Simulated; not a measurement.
# MgNH4: results and run times by method

MgNH4 (SMILES [NH3+][MgH]) has 6 atoms, and is taken here with a charge of +1 and with spin multiplicity 1. A run at the CCSD(T)/def2-TZVPP level (119 basis functions) finished in 6.5 s, on 2 threads of an Arm Neoverse V2. Every run below took under ten seconds.

Neighbour distances: Mg–N 2.11 Å, Mg–H 1.66 Å, N–H 1.02 Å. Single points, run with an electronic-structure code. Settings: def2-TZVPP (119 functions). Each one ran with 2 threads of an Arm Neoverse V2.

| Method | Energy (hartree) | Correlation energy (hartree) | HOMO–LUMO gap (eV) | Wall time | Notes |
| --- | --- | --- | --- | --- | --- |
| PBE-D4 | −256.83614 | – | – | 0.80 s |  |
| r²SCAN-D4 | −256.97338 | – | – | 1.6 s |  |
| B3LYP-D4 | −257.06456 | – | – | 1.0 s |  |
| PBE0-D4 | −256.86182 | – | 6.45 | 1.0 s |  |
| ωB97M-V | −256.98988 | – | – | 3.2 s |  |
| CCSD(T) | −256.66977 | −0.45919 | – | 6.5 s | 2 frozen orbitals |

On like hardware and at like settings, ωB97M-V took about 1.9 times as long as r²SCAN-D4, and CCSD(T) about 3.9 times.

The CCSD(T) run was launched with `dft run in.yaml --threads 2 --pin off --events-out ev --progress --plain --max-ram 4352MiB`.

Each time is the wall time of a single run on a shared host, where other jobs can slow it. The times of the program are those of a development build of December 2026. Unless noted, its times include a search for a lower state from other starts. Results belong to these settings; their convergence is not shown here.
